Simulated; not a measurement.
# C3H7B at 11 levels of theory: results, times and hardware

C3H7B (SMILES BC(=C)C) has 11 atoms, and is taken here as neutral and with spin multiplicity 1. A run at the CCSD(T)/def2-TZVPP level (222 basis functions) took 73 s, on 2 threads of an Arm Neoverse V2. Every run below took under five minutes.

Neighbour distances: C–C 1.34 to 1.50 Å, B–C 1.54 Å, C–H 1.08 to 1.09 Å, B–H 1.20 Å. Single points, computed with an electronic-structure code. Each run used 2 threads of an Arm Neoverse V2.

| Method | Basis | Energy (hartree) | Correlation energy (hartree) | HOMO–LUMO gap (eV) | Dipole (D) | Wall time | Notes |
| --- | --- | --- | --- | --- | --- | --- | --- |
| LDA | def2-TZVPP (222 functions) | −141.95822 | – | 3.88 | – | 1.3 s |  |
| revPBE-D4 | def2-TZVPP (222 functions) | −143.36599 | – | 4.01 | – | 2.4 s |  |
| B97M-V | def2-TZVPP (222 functions) | −143.40340 | – | 4.39 | – | 10 s |  |
| r²SCAN-D4 | def2-TZVPP (222 functions) | −143.29227 | – | 4.40 | 1.20 | 4.9 s | also forces |
| HSE06-D4 | def2-TZVPP (222 functions) | −143.19419 | – | 5.20 | – | 2.6 s |  |
| PBE0-D4 | def2-TZVPP (222 functions) | −143.20418 | – | 5.99 | – | 2.5 s |  |
| r²SCANh-D4 | def2-TZVPP (222 functions) | −143.28792 | – | 5.15 | – | 4.6 s |  |
| PBE-QIDH | def2-TZVPP (222 functions) | −143.17693 | – | – | – | 5.5 s | 4 frozen orbitals |
| MP2 | def2-QZVPP (438 functions) | −143.02569 | −0.63893 | – | – | 23 s | 4 frozen orbitals |
| RPA@PBE | def2-TZVPP (222 functions) | −143.38648 | −1.04313 | – | – | 5.0 s | 4 frozen orbitals |
| CCSD(T) | def2-TZVPP (222 functions) | −143.05242 | −0.67237 | – | – | 73 s | 4 frozen orbitals |

At the same numerical settings on the same kind of machine, PBE-QIDH/def2-TZVPP took about 4.2 times as long as LDA/def2-TZVPP, RPA@PBE/def2-TZVPP about 3.8 times and CCSD(T)/def2-TZVPP about 56 times. No ratio to LDA/def2-TZVPP is drawn for r²SCAN-D4/def2-TZVPP or MP2/def2-QZVPP, since the runs differ in settings.

The CCSD(T)/def2-TZVPP run was launched with `dft run in.yaml --threads 2 --pin off --events-out ev --progress --plain --max-ram 4352MiB`.

Times are wall-clock times, each measured once on a shared host, where other jobs can slow it. The times of the program are those of a development build of December 2026. Unless noted, its times include a search for a lower state from other starts. Results belong to these settings; their convergence is not shown here.
